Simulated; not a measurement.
# Timings for C7H5O2Ru: PBE, PBE0 and more

C7H5O2Ru has 15 atoms, and is taken here with a charge of +1 and with spin multiplicity 3, which need not be its ground state. A run at the PBE0-D4/def2-TZVP level (349 basis functions) needed 2.2 min, on 4 threads of an Arm Neoverse V2. Every run below took under five minutes.

Neighbour distances: Ru–C 1.87 to 2.31 Å, C–O 1.17 Å, C–C 1.43 to 1.45 Å, C–H 1.10 Å. Single points, run with an electronic-structure code. Settings: def2-TZVP (349 functions); unrestricted; no search from other starts; core potential. Hardware for each run: 4 threads of an Arm Neoverse V2.

| Method | Energy (hartree) | Wall time | Notes |
| --- | --- | --- | --- |
| PBE-D4 | −514.61455 | 18 s | started from an earlier run |
| r²SCAN-D4 | −514.88180 | 32 s | started from an earlier run |
| PBE0-D4 | −514.56482 | 2.2 min |  |

No ratio to PBE-D4 is drawn for r²SCAN-D4 or PBE0-D4, because of different settings or a start from an earlier run.

The PBE0-D4 run was launched with `dft run in.yaml --threads 4 --pin off --events-out ev --progress --plain --max-ram 6963MiB`.

Times are wall-clock times, each measured once on a host shared with other jobs, which makes it rough. The times of the program are those of a development build of December 2026. The results hold for the settings shown, and need not be converged.
